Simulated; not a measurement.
# Li16O7Br at 2 levels of theory: results, times and hardware

The system is a supercell of composition Li16O7Br. A run at the r²SCAN level (24 atoms, 4×4×4 k mesh) took 3.7 min, on 1 thread of an Arm Neoverse V2.

Starting cell: 24 atoms, edges of 6.520 Å, angles of 60°, 8.16 Å³ per atom. Relaxation of the atoms, computed with an electronic-structure code. Further output: populations and field gradients. Settings: plane waves to 420 eV with PAW; a 4×4×4 k mesh; spin-polarised. PBE took 4.9 min on 1 thread of an Arm Neoverse V2. Result: no gap, net moment 0.01 μB.

Cell: 24 atoms, edges of 6.520 Å, angles of 60°, 8.16 Å³ per atom. Its atoms' positions may differ from those above. Single point with forces, stress, populations and field gradients, computed with an electronic-structure code. Settings: plane waves to 500 eV with PAW; a 4×4×4 k mesh; spin-polarised. r²SCAN took 3.7 min on 1 thread of an Arm Neoverse V2. Result: no gap, pressure 9.7 GPa, largest force 0.036 eV/Å.

The r²SCAN run was launched with `dft run input.yaml --threads 1 --pin off --max-ram 3072MiB --backend cpu --events-out ev --progress --plain --runs-dir out`.

Each time is the wall time of a single run on a host shared with other jobs, which makes it rough. The times of the program are those of a development build of December 2026. With spin, its times can include a search for a lower state. Some runs may not have reached the lowest state. The results hold for the settings shown, and need not be converged.
